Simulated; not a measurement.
# TaN2H3ClF at 11 levels of theory: results, times and hardware

TaN2H3ClF (SMILES [NH]=[Ta]([NH2])([F])[Cl]) has 8 atoms, and is taken here as neutral and with spin multiplicity 1. A run at the CCSD(T)/def2-TZVPP level (233 basis functions) finished in 2.5 min, on 4 threads of an Intel Xeon Platinum 8375C (Ice Lake).

Neighbour distances: Ta–Cl 2.32 Å, Ta–F 1.89 Å, Ta–N 1.76 to 1.96 Å, N–H 1.01 Å. Single points, run with an electronic-structure code. Settings: core potential. Each one ran with 4 threads of an Intel Xeon Platinum 8375C (Ice Lake).

| Method | Basis | Energy (hartree) | Correlation energy (hartree) | HOMO–LUMO gap (eV) | Dipole (D) | Wall time | Notes |
| --- | --- | --- | --- | --- | --- | --- | --- |
| LDA | def2-TZVPP (233 functions) | −725.59385 | – | 4.69 | – | 2.4 s |  |
| BLYP-D4 | def2-TZVPP (233 functions) | −728.67883 | – | 4.70 | – | 2.0 s |  |
| B97M-V | def2-TZVPP (233 functions) | −728.54434 | – | 5.25 | – | 6.5 s |  |
| r²SCAN-D4 | def2-TZVPP (233 functions) | −728.62012 | – | 5.21 | 2.63 | 3.8 s | also forces |
| BHLYP-D4 | def2-TZVPP (233 functions) | −728.49133 | – | 9.14 | – | 3.4 s |  |
| HSE06-D4 | def2-TZVPP (233 functions) | −728.31260 | – | 6.18 | – | 3.0 s |  |
| PBE0-D4 | def2-TZVPP (233 functions) | −728.33091 | – | 6.97 | – | 2.8 s |  |
| PBE-QIDH | def2-TZVPP (233 functions) | −728.12700 | – | – | – | 5.5 s | 8 frozen orbitals |
| MP2 | def2-QZVPP (412 functions) | −727.72792 | −1.40260 | – | – | 18 s | 8 frozen orbitals |
| RPA@PBE | def2-TZVPP (233 functions) | −728.13333 | −1.91193 | – | – | 5.5 s | 8 frozen orbitals |
| CCSD(T) | def2-TZVPP (233 functions) | −727.63457 | −1.33264 | – | – | 2.5 min | 8 frozen orbitals |

At the same numerical settings on the same kind of machine, PBE-QIDH/def2-TZVPP took about 2.3 times as long as LDA/def2-TZVPP, RPA@PBE/def2-TZVPP about 2.3 times and CCSD(T)/def2-TZVPP about 62 times. No ratio to LDA/def2-TZVPP is drawn for r²SCAN-D4/def2-TZVPP or MP2/def2-QZVPP, since the runs differ in settings.

The CCSD(T)/def2-TZVPP run was launched with `dft run in.yaml --threads 4 --pin off --events-out ev --progress --plain --max-ram 10444MiB`.

Each time is the wall time of a single run on a host shared with other jobs, which makes it rough. The program was a development build of December 2026, and later builds may differ in speed. Unless noted, its times include a search for a lower state from other starts. Results belong to these settings; their convergence is not shown here.
